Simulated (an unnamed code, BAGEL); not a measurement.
C2H3ClFSi: results and run times by method

C2H3ClFSi (SMILES [CH]=C[SiH](F)Cl) has 8 atoms, and is taken here as neutral and with spin multiplicity 4, which need not be its ground state. A run at the ωB97M-V/STO-3G level (36 basis functions) took 2.8 s in the unnamed code, on 4 threads of an Arm Neoverse V2. Every run below took under ten seconds.

Neighbour distances include: Si–Cl 2.04 Å, Si–F 1.59 Å, Si–C 1.85 Å, C–C 1.30 Å. Single point, computed with BAGEL 1.2.2. Settings: 6-31G* (84 functions); restricted open-shell; density fitting with qzvpp-jkfit. HF took 5.1 s on 1 thread of an Arm Neoverse V1. Result: energy −925.22654 hartree, dipole 2.05 D.

Another geometry was used too. Neighbour distances include: Si–Cl 1.96 Å, Si–F 1.53 Å, Si–C 1.77 Å, C–C 1.25 Å. The geometry need not be a minimum. Single point with forces, computed with the unnamed code. Settings: STO-3G (36 functions); unrestricted. ωB97M-V took 2.8 s on 4 threads of an Arm Neoverse V2. Result: energy −916.56296 hartree, dipole 2.21 D.

The ωB97M-V/STO-3G run was launched with:
    dft run in.yaml --threads 4 --pin off --events-out ev --progress --plain --max-ram 10444MiB

Each time is the wall time of a single run on a host shared with other jobs, which makes it rough. The times of the unnamed code are those of a development build of December 2026. Unless noted, its times include a search for a lower state from other starts. Results belong to these settings; their convergence is not shown here.
